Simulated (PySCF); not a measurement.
# How long does CCSD(T) take for GeBr4?

GeBr4 has 5 atoms, and is taken here as neutral and with spin multiplicity 1. A run at the CCSD(T)/def2-TZVPP level (240 basis functions) took 7.0 min in PySCF, on 8 threads of an Arm Neoverse V2. Every run below took under ten minutes.

Neighbour distances: Ge–Br 2.28 Å. Single points, run with PySCF 2.14.0. Settings: def2-TZVPP (240 functions); density fitting. Each run used 8 threads of an Arm Neoverse V2.

| Method | Energy (hartree) | Correlation energy (hartree) | HOMO–LUMO gap (eV) | Wall time | Notes |
| --- | --- | --- | --- | --- | --- |
| PBE-D4 | −12371.96172 | – | 3.80 | 9.6 s |  |
| SVWN5 | −12356.50722 | – | 3.66 | 6.9 s |  |
| r²SCAN-D4 | −12373.74773 | – | 4.30 | 15 s |  |
| B3LYP-D4 | −12373.97569 | – | 5.38 | 14 s |  |
| PBE0-D4 | −12372.37092 | – | 5.95 | 14 s |  |
| ωB97M-V | −12373.12750 | – | 10.08 | 32 s |  |
| B2PLYP | −12371.77028 | – | – | 14 s | 65 frozen orbitals |
| MP2 | −12366.10085 | −0.88004 | – | 8.7 s | 65 frozen orbitals |
| CCSD(T) | −12366.18617 | −0.96536 | – | 7.0 min | 65 frozen orbitals |

At the same numerical settings on the same kind of machine, B2PLYP took about 1.5 times as long as PBE-D4, MP2 about as long and CCSD(T) about 44 times. MP2 gives 91 % of the correlation energy of CCSD(T).

The CCSD(T) run was launched with `python input.py`.

Each time is the wall time of a single run on a host shared with other jobs, which makes it rough. Results belong to these settings; their convergence is not shown here.
